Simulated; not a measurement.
# The cost of calculations on RuRh3N4

The system is a crystal of composition RuRh3N4. A run at the r²SCAN level (8 atoms, 10×10×10 k mesh) finished in 44 s, on 1 thread of an Intel Xeon 6975P-C (Granite Rapids). Every run below took under five minutes.

Cell: 8 atoms, space group I-42m, edges of 5.614 Å, angles of 131.8°, 131.8° and 70.5°, 12.04 Å³ per atom. Single points with forces and stress, run with an electronic-structure code. Settings: a 10×10×10 k mesh; no spin polarisation. Each run used 1 thread of an Intel Xeon 6975P-C (Granite Rapids).
- PBE (plane waves to 420 eV with PAW; also bands on a path, DOS, Bader charges, populations and fields on a grid): 2.7 min; no gap, pressure 0.0 GPa, largest force 0.003 eV/Å
- r²SCAN (plane waves to 500 eV with PAW): 44 s; no gap, pressure −3.8 GPa, largest force 0.060 eV/Å

No ratio is drawn from the two times, since the runs differ in settings.

The r²SCAN run was launched with `dft run input.yaml --threads 1 --pin off --max-ram 2560MiB --backend cpu --events-out ev --progress --plain --runs-dir out`.

Times are wall-clock times, each measured once on a host shared with other jobs, which makes it rough. The times of the program are those of a development build of December 2026. The results hold for the settings shown, and need not be converged.
